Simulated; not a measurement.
# GaSiH3ClF: results and run times by method

GaSiH3ClF has 7 atoms, and is taken here as neutral and with spin multiplicity 1. A run at the r²SCAN-D4/def2-SVP level (97 basis functions) needed 2.0 s, on 1 thread of an Intel Xeon 6975P-C (Granite Rapids). Every run below took under ten seconds.

Neighbour distances: Ga–Si 2.68 Å, Ga–F 1.90 Å, Si–Cl 2.09 Å, Si–H 1.49 Å. No bond of normal length joins GaSiHClF, H and H, which come within 0.80 Å. Single points, computed with an electronic-structure code. Each run used 1 thread of an Intel Xeon 6975P-C (Granite Rapids).

| Method | Basis | Energy (hartree) | HOMO–LUMO gap (eV) | Wall time | Notes |
| --- | --- | --- | --- | --- | --- |
| r²SCAN-D4 | def2-SVP (97 functions) | −2775.53088 | 2.51 | 2.0 s | no search from other starts |
| HF | STO-3G (44 functions) | −2740.71771 | – | 1.5 s |  |

No cost ratio is given, since the runs differ in settings.

The r²SCAN-D4/def2-SVP run was launched with `dft run input.yaml --threads 1 --pin off --max-ram 2610MiB --events-out events.jsonl --progress --plain --runs-dir runs`.

Each time is the wall time of a single run on a shared host, where other jobs can slow it. The times of the program are those of a development build of December 2026. Unless noted, its times include a search for a lower state from other starts. Results belong to these settings; their convergence is not shown here.
